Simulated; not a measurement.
# How long does RPA@PBE take for C4H10F3NTi?

C4H10F3NTi has 19 atoms, and is taken here as neutral and with spin multiplicity 1. A run at the RPA@PBE/def2-TZVP level (353 basis functions) finished in 26 s, on 4 threads of an Arm Neoverse V2, building on an earlier run. Every run below took under a minute.

Neighbour distances include: Ti–F 1.75 to 1.76 Å, Ti–N 1.85 Å, Ti–C 2.77 Å, C–N 1.46 Å. Single points, run with an electronic-structure code. Settings: no search from other starts. Hardware for each run: 4 threads of an Arm Neoverse V2.

| Method | Basis | Energy (hartree) | Correlation energy (hartree) | HOMO–LUMO gap (eV) | Dipole (D) | Wall time | Notes |
| --- | --- | --- | --- | --- | --- | --- | --- |
| PBE-D4 | def2-TZVP (353 functions) | −1361.91333 | – | 2.97 | – | 6.5 s | started from an earlier run |
| revPBE-D4 | def2-TZVP (353 functions) | −1362.46338 | – | 2.99 | – | 6.5 s | started from an earlier run |
| r²SCAN-D4 | def2-TZVP (353 functions) | −1362.40961 | – | 3.29 | 3.65 | 15 s | started from an earlier run; also forces |
| HF | 6-31G (119 functions) | −1358.48186 | – | 12.46 | – | 1.5 s |  |
| B3LYP-D4 | 6-31G (119 functions) | −1362.33979 | – | 4.68 | – | 3.6 s |  |
| PBE0-D4 | def2-TZVP (353 functions) | −1361.93326 | – | 5.31 | – | 14 s | started from an earlier run |
| ωB97M-V | def2-TZVP (353 functions) | −1362.41806 | – | 9.87 | – | 34 s | started from an earlier run |
| B2PLYP | def2-TZVP (353 functions) | −1362.13663 | – | – | – | 24 s | 13 frozen orbitals; started from an earlier run |
| MP2 | def2-TZVP (353 functions) | −1360.94462 | −2.03855 | – | – | 17 s | 13 frozen orbitals; started from an earlier run |
| RPA@PBE | def2-TZVP (353 functions) | −1361.92118 | −3.18129 | – | – | 26 s | 13 frozen orbitals; started from an earlier run |

With matching settings and hardware, B3LYP-D4/6-31G took about 2.4 times as long as HF/6-31G. No ratio to HF/6-31G is drawn for the other higher levels, since the runs differ in settings.

The RPA@PBE/def2-TZVP run was launched with `dft run in.yaml --threads 4 --pin off --events-out ev --progress --plain --max-ram 4787MiB`.

Each time is the wall time of a single run on a shared host, where other jobs can slow it. The times of the program are those of a development build of December 2026. Results belong to these settings; their convergence is not shown here.
